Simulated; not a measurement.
# How long does r²SCAN take for SrSb2?

The system is a crystal of composition SrSb2. A relaxation of cell and atoms at the r²SCAN level (6 atoms, 8×10×4 k mesh) finished in 8.7 min, on 1 thread of an Arm Neoverse V1. Every run below took under ten minutes.

Starting cell: 6 atoms, space group P2_1/m, edges of 4.921, 4.360 and 9.330 Å, angles of 90°, 102.1° and 90°, 32.63 Å³ per atom. Relaxations of cell and atoms, run with an electronic-structure code. Settings: an 8×10×4 k mesh; no spin polarisation. Each one ran with 1 thread of an Arm Neoverse V1.

| Method | Basis | Relaxed volume (Å³/atom) | Gap (eV) | Wall time |
| --- | --- | --- | --- | --- |
| PBE | PAW, 420 eV | 32.42 | none | 3.9 min |
| r²SCAN | PAW, 500 eV | 32.47 | none | 8.7 min |

No cost ratio is given, since the runs differ in settings.

The r²SCAN run was launched with `dft run input.yaml --threads 1 --pin off --max-ram 2560MiB --backend cpu --events-out ev --progress --plain --runs-dir out`.

Times are wall-clock times, each measured once on a host shared with other jobs, which makes it rough. The times of the program are those of a development build of December 2026. Results belong to these settings; their convergence is not shown here.
